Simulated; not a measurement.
# How long does r²SCAN take for AlSi2H2F?

AlSi2H2F (SMILES F[Si]#[Si][AlH2]) has 6 atoms, and is taken here as neutral and with spin multiplicity 1. A run at the r²SCAN-D4/def2-SVP level (78 basis functions) needed 6.0 s, on 1 thread of an AMD EPYC (Zen 3). Every run below took under ten seconds.

Neighbour distances: Si–Si 2.23 Å, Al–Si 2.41 Å, Si–F 1.69 Å, Al–H 1.59 Å. Single points, run with an electronic-structure code. Each run used 1 thread of an AMD EPYC (Zen 3).
- r²SCAN-D4 (def2-SVP, 78 functions; no search from other starts): 6.0 s; energy −921.89334 hartree
- HF (STO-3G, 34 functions): 2.4 s; energy −909.22715 hartree

No cost ratio is given, since the runs differ in settings. A busy host probably lengthened the run of HF/STO-3G.

The r²SCAN-D4/def2-SVP run was launched with `dft run input.yaml --threads 1 --pin off --max-ram 2610MiB --events-out events.jsonl --progress --plain --runs-dir runs`.

Times are wall-clock times, each measured once on a shared host, where other jobs can slow it. The times of the program are those of a development build of December 2026. Unless noted, its times include a search for a lower state from other starts. The results hold for the settings shown, and need not be converged.
